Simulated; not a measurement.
# C4H8BFO: results and run times by method

C4H8BFO (SMILES BC1(F)CCCO1) has 15 atoms, and is taken here as neutral and with spin multiplicity 1. A run at the r²SCAN-D4/def2-SVP level (138 basis functions) finished in 6.0 s, on 2 threads of an AMD EPYC (Zen 3).

Neighbour distances include: C–F 1.42 Å, C–O 1.38 to 1.43 Å, C–C 1.53 to 1.55 Å, B–C 1.58 Å. Single points, computed with an electronic-structure code. Each run used 2 threads of an AMD EPYC (Zen 3).

| Method | Basis | Energy (hartree) | HOMO–LUMO gap (eV) | Wall time | Notes |
| --- | --- | --- | --- | --- | --- |
| r²SCAN-D4 | def2-SVP (138 functions) | −356.65491 | 4.21 | 6.0 s | no search from other starts |
| HF | STO-3G (43 functions) | −350.54359 | – | 0.76 s |  |

No ratio is drawn from the two times, since the runs differ in settings.

The r²SCAN-D4/def2-SVP run was launched with `dft run input.yaml --threads 2 --pin off --max-ram 5220MiB --events-out events.jsonl --progress --plain --runs-dir runs`.

Each time is the wall time of a single run on a host shared with other jobs, which makes it rough. The times of the program are those of a development build of December 2026. Unless noted, its times include a search for a lower state from other starts. The results hold for the settings shown, and need not be converged.
